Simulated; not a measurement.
# C5H10AlF: results and run times by method

C5H10AlF (SMILES [F][Al]1[CH2]CCC[CH2]1) has 17 atoms, and is taken here as neutral and with spin multiplicity 1. A run at the CCSD(T)/def2-SVP level (152 basis functions) took 33 s, on 4 threads of an Arm Neoverse V1. Every run below took under a minute.

Neighbour distances: Al–F 1.67 Å, Al–C 1.95 Å, C–C 1.54 to 1.55 Å, C–H 1.10 to 1.11 Å. Single points, computed with an electronic-structure code. Each one ran with 4 threads of an Arm Neoverse V1.
- MP2 (def2-TZVPP, 368 functions; 11 frozen orbitals): 10 s; energy −537.91533 hartree, correlation energy −1.19026 hartree
- CCSD(T) (def2-SVP, 152 functions; 11 frozen orbitals): 33 s; energy −537.35664 hartree, correlation energy −1.05326 hartree

No ratio is drawn from the two times, since the runs differ in settings.

Another geometry was used too. Neighbour distances: Al–F 1.65 Å, Al–C 1.99 Å, C–C 1.53 to 1.54 Å, C–H 1.09 to 1.10 Å. Single point, computed with an electronic-structure code. Settings: def2-SVP (152 functions); no search from other starts. r²SCAN-D4 took 2.2 s on 4 threads of an Arm Neoverse V1. Result: energy −538.41801 hartree.

The CCSD(T)/def2-SVP run was launched with `dft run input.yaml --threads 4 --pin off --max-ram 7830MiB --events-out events.jsonl --progress --plain --runs-dir runs`.

Each time is the wall time of a single run on a host shared with other jobs, which makes it rough. The times of the program are those of a development build of December 2026. Unless noted, its times include a search for a lower state from other starts. The results hold for the settings shown, and need not be converged.
